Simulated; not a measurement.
C2H8AlClSe at 11 levels of theory: results, times and hardware

C2H8AlClSe (SMILES [CH3][Al-]([CH3])([Cl])[SeH2+]) has 13 atoms, and is taken here as neutral and with spin multiplicity 1. A run at the CCSD(T)/def2-SVP level (136 basis functions) needed 20 s, on 4 threads of an Arm Neoverse V2.

Neighbour distances include: Al–Se 2.71 Å, Al–Cl 2.15 Å, Al–C 1.95 Å, Se–H 1.47 Å. Single points, run with an electronic-structure code. Each run used 4 threads of an Arm Neoverse V2.

Method      Basis                       Energy (hartree)  Correlation energy (hartree)  HOMO–LUMO gap (eV)  Dipole (D)  Wall time  Notes
BLYP-D4     def2-TZVPP (306 functions)  −3185.35941       –                             4.26                –           4.2 s
revPBE-D4   def2-TZVPP (306 functions)  −3185.02458       –                             4.32                –           3.8 s
B97M-V      def2-TZVPP (306 functions)  −3184.75161       –                             4.83                –           17 s
r²SCAN-D4   def2-TZVPP (306 functions)  −3185.24618       –                             4.82                3.56        9.0 s      also forces
HSE06-D4    def2-TZVPP (306 functions)  −3184.70129       –                             5.73                –           8.0 s
PBE0-D4     def2-TZVPP (306 functions)  −3184.71824       –                             6.51                –           7.5 s
r²SCANh-D4  def2-TZVPP (306 functions)  −3185.23774       –                             5.63                –           12 s
PBE-QIDH    def2-TZVPP (306 functions)  −3184.21353       –                             –                   –           12 s       21 frozen orbitals
MP2         def2-TZVPP (306 functions)  −3182.72721       −0.92415                      –                   –           7.5 s      21 frozen orbitals
RPA@PBE     def2-TZVPP (306 functions)  −3183.28017       −1.53865                      –                   –           11 s       21 frozen orbitals
CCSD(T)     def2-SVP (136 functions)    −3181.99984       −0.82324                      –                   –           20 s       21 frozen orbitals

At the same numerical settings on the same kind of machine, PBE-QIDH/def2-TZVPP took about 2.9 times as long as BLYP-D4/def2-TZVPP, MP2/def2-TZVPP about 1.8 times and RPA@PBE/def2-TZVPP about 2.5 times. No ratio to BLYP-D4/def2-TZVPP is drawn for r²SCAN-D4/def2-TZVPP or CCSD(T)/def2-SVP, since the runs differ in settings.

The CCSD(T)/def2-SVP run was launched with:
    dft run in.yaml --threads 4 --pin off --events-out ev --progress --plain --max-ram 11315MiB

Each time is the wall time of a single run on a host shared with other jobs, which makes it rough. The times of the program are those of a development build of December 2026. Unless noted, its times include a search for a lower state from other starts. Results belong to these settings; their convergence is not shown here.
